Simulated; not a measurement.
# Timings for TmS: PBE and r²SCAN

The system is a crystal of composition TmS. A run at the r²SCAN+U level (4 atoms, 5×5×5 k mesh) needed 37 s, on 2 threads of an Intel Xeon Platinum 8488C (Sapphire Rapids). Every run below took under a minute.

Cell: 4 atoms, space group Cmcm, edges of 5.606, 5.606 and 3.910 Å, angles of 90°, 90° and 138.5°, 20.34 Å³ per atom. Single points with forces and stress, run with an electronic-structure code. Settings: spin-polarised.

| Method | Basis | k mesh | Gap (eV) | Pressure (GPa) | Net moment (μB) | Wall time | Hardware | Notes |
| --- | --- | --- | --- | --- | --- | --- | --- | --- |
| PBE | PAW, 420 eV | 7×7×7 | none | 5.2 | 2.20 | 58 s | 2 threads, Arm Neoverse V1 |  |
| r²SCAN+U | PAW, 500 eV | 5×5×5 | none | 8.6 | 2.02 | 37 s | 2 threads, Intel Xeon Platinum 8488C (Sapphire Rapids) | U = 6 eV on Tm |

No cost ratio is given, since the runs differ in hardware and settings.

The r²SCAN+U run was launched with `dft run input.yaml --threads 2 --pin off --max-ram 5632MiB --backend cpu --events-out ev --progress --plain --runs-dir out`.

Each time is the wall time of a single run on a shared host, where other jobs can slow it. The program was a development build of December 2026, and later builds may differ in speed. With spin, its times can include a search for a lower state. Some runs may not have reached the lowest state. The results hold for the settings shown, and need not be converged.
